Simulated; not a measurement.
# C27H18N2Se6 at 3 levels of theory: results, times and hardware

C27H18N2Se6 (SMILES CN(C)c1ccc(-c2ccc(-c3ccc(-c4ccc(-c5ccc(-c6ccc(C#N)[se]6)[se]5)[se]4)[se]3)[se]2)[se]1) has 53 atoms, and is taken here as neutral and with spin multiplicity 1. A run at the PBE0-D4/def2-TZVP level (1295 basis functions) took 27 s, on one NVIDIA H100 GPU and 5 threads of an AMD EPYC 7R13 (Zen 3), building on an earlier run. Every run below took under five minutes.

Neighbour distances: C–Se 1.88 to 1.90 Å, C–N 1.17 to 1.45 Å, C–C 1.39 to 1.43 Å, C–H 1.09 to 1.11 Å. Single points with forces, computed with an electronic-structure code. Settings: def2-TZVP (1295 functions); no search from other starts; density fitting; started from an earlier run. Each one ran with one NVIDIA H100 GPU and 5 threads of an AMD EPYC 7R13 (Zen 3).

| Method | Energy (hartree) | HOMO–LUMO gap (eV) | Dipole (D) | Wall time |
| --- | --- | --- | --- | --- |
| PBE-D4 | −15555.39872 | 1.06 | 15.65 | 20 s |
| PBE0-D4 | −15555.89230 | 2.14 | 14.13 | 27 s |

No cost ratio is given, because of a start from an earlier run.

Neighbour distances at the start: C–Se 1.88 to 1.89 Å, C–N 1.15 to 1.44 Å, C–C 1.37 to 1.42 Å, C–H 1.08 to 1.10 Å. Geometry optimisation, computed with an electronic-structure code. Settings: def2-SVP (688 functions); no search from other starts; density fitting. r²SCAN-D4 took 67 s on one NVIDIA H100 GPU and 5 threads of an AMD EPYC 7R13 (Zen 3). Result: energy −15555.23702 hartree, HOMO–LUMO gap 1.17 eV, dipole 15.48 D.

The PBE0-D4/def2-TZVP run was launched with `dft run in.yaml --threads 5 --pin off --events-out ev --progress --plain --max-ram 66560MiB --backend cuda --devices 0, --max-vram 37GiB`.

Times are wall-clock times, each measured once on a host shared with other jobs, which makes it rough. Other jobs may have used the GPU too. The times of the program are those of a development build of December 2026. Results belong to these settings; their convergence is not shown here.
